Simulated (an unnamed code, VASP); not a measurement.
# Rb2PdC2 at 5 levels of theory: results, times and hardware

The system is a crystal of composition Rb2PdC2. A run at the HSE06 level (5 atoms, 6×6×4 k mesh) finished in 73 s in the unnamed code, on 4 threads of an Intel Xeon Platinum 8488C (Sapphire Rapids).

Cell: 5 atoms, space group P-3m1, edges of 5.382, 5.382 and 5.274 Å, angles of 90°, 90° and 120°, 26.46 Å³ per atom. Single points with forces and stress, run with the unnamed code. Settings: no spin polarisation.

| Method | Basis | k mesh | Gap (eV) | Pressure (GPa) | Largest force (eV/Å) | Wall time | Hardware | Notes |
| --- | --- | --- | --- | --- | --- | --- | --- | --- |
| PBE | PAW, 420 eV | 6×6×6 | 1.58 | 1.0 | 0.571 | 2.5 s | 4 threads, Intel Xeon Platinum 8488C (Sapphire Rapids) | also bands on a path and fields on a grid |
| r²SCAN | PAW, 500 eV | 6×6×4 | 1.73 | 0.0 | 0.001 | 6.7 s | 2 threads, Arm Neoverse V1 |  |
| HSE06 | PAW, 420 eV | 6×6×4 | 2.43 | 0.3 | 0.526 | 73 s | 4 threads, Intel Xeon Platinum 8488C (Sapphire Rapids) | also bands on a path |
| PBE0 | PAW, 420 eV | 6×6×4 | 3.11 | 0.2 | 0.606 | 71 s | 4 threads, Intel Xeon Platinum 8488C (Sapphire Rapids) | also bands on a path |

No ratio to PBE is drawn for r²SCAN, HSE06 or PBE0, since the runs differ in hardware or settings.

Starting cell: 5 atoms, space group P-3m1, edges of 5.358, 5.358 and 5.289 Å, angles of 90°, 90° and 120°, 26.30 Å³ per atom. Relaxations of cell and atoms, computed with VASP 6.6.1. Settings: plane waves to 600 eV with PAW (C, Pd, Rb_sv); no spin polarisation.

| Method | k mesh | Relaxed volume (Å³/atom) | Gap (eV) | Hardware |
| --- | --- | --- | --- | --- |
| LDA | 6×6×4 | 24.48 | 1.52 | 1 MPI rank, Intel Xeon |
| r²SCAN | 6×6×6 | 26.46 | 1.69 | 1 MPI rank, AMD EPYC (Zen 5) |

The HSE06 run was launched with `dft run input.yaml --threads 4 --pin off --max-ram 5529MiB --backend cpu --events-out ev --progress --plain --runs-dir out`.

Times are wall-clock times, each measured once on a shared host, where other jobs can slow it. The unnamed code was a development build of December 2026, and later builds may differ in speed. Gaps are read on the k mesh, which can miss the band edges. Results belong to these settings; their convergence is not shown here.
